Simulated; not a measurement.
# C5H9N at 2 levels of theory: results, times and hardware

C5H9N (SMILES C=C(N)C=CC) has 15 atoms, and is taken here as neutral and with spin multiplicity 1. A run at the r²SCAN-D4/def2-SVP level (129 basis functions) finished in 1.4 s, on 2 threads of an Intel Xeon 6975P-C (Granite Rapids). Every run below took under ten seconds.

Neighbour distances: C–N 1.39 Å, C–C 1.33 to 1.49 Å, N–H 1.01 Å, C–H 1.07 to 1.09 Å. Single points, computed with an electronic-structure code. Hardware for each run: 2 threads of an Intel Xeon 6975P-C (Granite Rapids).

| Method | Basis | Energy (hartree) | HOMO–LUMO gap (eV) | Wall time | Notes |
| --- | --- | --- | --- | --- | --- |
| r²SCAN-D4 | def2-SVP (129 functions) | −250.32278 | 3.96 | 1.4 s | no search from other starts |
| HF | STO-3G (39 functions) | −245.91536 | – | 0.16 s |  |

No cost ratio is given, since the runs differ in settings.

The r²SCAN-D4/def2-SVP run was launched with `dft run input.yaml --threads 2 --pin off --max-ram 5220MiB --events-out events.jsonl --progress --plain --runs-dir runs`.

Each time is the wall time of a single run on a shared host, where other jobs can slow it. The times of the program are those of a development build of December 2026. Unless noted, its times include a search for a lower state from other starts. The results hold for the settings shown, and need not be converged.
